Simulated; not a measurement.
# C6H4O: results and run times by method

C6H4O has 11 atoms, and is taken here with a charge of +1 and with spin multiplicity 2. A run at the PBE0-D4/def2-SVP level (118 basis functions) finished in 3.9 s, on 4 threads of an Intel Xeon Platinum 8259CL (Cascade Lake). Every run below took under a minute.

Neighbour distances: C–O 1.13 Å, C–C 1.35 to 1.43 Å, C–H 1.08 Å. Single points, run with an electronic-structure code. Settings: unrestricted. Each one ran with 4 threads of an Intel Xeon Platinum 8259CL (Cascade Lake).

| Method | Basis | Energy (hartree) | Wall time | Notes |
| --- | --- | --- | --- | --- |
| LDA | def2-TZVPP | −303.37046 | 5.0 s |  |
| PBE-D4 | def2-TZVPP | −305.67313 | 7.1 s |  |
| r²SCAN-D4 | def2-TZVPP | −305.86948 | 12 s |  |
| B3LYP-D4 | def2-TZVPP | −306.05024 | 11 s |  |
| PBE0-D4 | def2-SVP (118 functions) | −305.34686 | 3.9 s |  |
| ωB97M-V | def2-TZVPP | −305.92430 | 26 s |  |
| B2PLYP | def2-TZVPP | −305.78397 | 18 s | 7 frozen orbitals |

No ratio to PBE-D4/def2-TZVPP is drawn for the higher levels, because of different settings or searches for a lower state.

The PBE0-D4/def2-SVP run was launched with `dft run input.yaml --threads 4 --pin off --max-ram 10240MiB --backend cpu --events-out ev --progress --plain --runs-dir out`.

Times are wall-clock times, each measured once on a host shared with other jobs, which makes it rough. The times of the program are those of a development build of December 2026. Unless noted, its times include a search for a lower state from other starts. The results hold for the settings shown, and need not be converged.
